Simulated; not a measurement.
# How long does r²SCAN take for CH7BO4?

CH7BO4 (SMILES OC(O)(O)[BH2-][OH2+]) has 13 atoms, and is taken here as neutral and with spin multiplicity 1. A run at the r²SCAN-D4/def2-SVP level (119 basis functions) finished in 2.5 s, on 2 threads of an Arm Neoverse V1. Every run below took under ten seconds.

Neighbour distances include: C–O 1.38 to 1.43 Å, B–O 1.63 Å, B–C 1.65 Å, O–H 0.96 to 0.98 Å. Single points, computed with an electronic-structure code. Each run used 2 threads of an Arm Neoverse V1.
- r²SCAN-D4 (def2-SVP, 119 functions; no search from other starts): 2.5 s; energy −367.59391 hartree, HOMO–LUMO gap 6.72 eV
- HF (STO-3G, 37 functions): 0.20 s; energy −361.21259 hartree

No cost ratio is given, since the runs differ in settings.

The r²SCAN-D4/def2-SVP run was launched with `dft run input.yaml --threads 2 --pin off --max-ram 5220MiB --events-out events.jsonl --progress --plain --runs-dir runs`.

Each time is the wall time of a single run on a host shared with other jobs, which makes it rough. The program was a development build of December 2026, and later builds may differ in speed. Unless noted, its times include a search for a lower state from other starts. The results hold for the settings shown, and need not be converged.
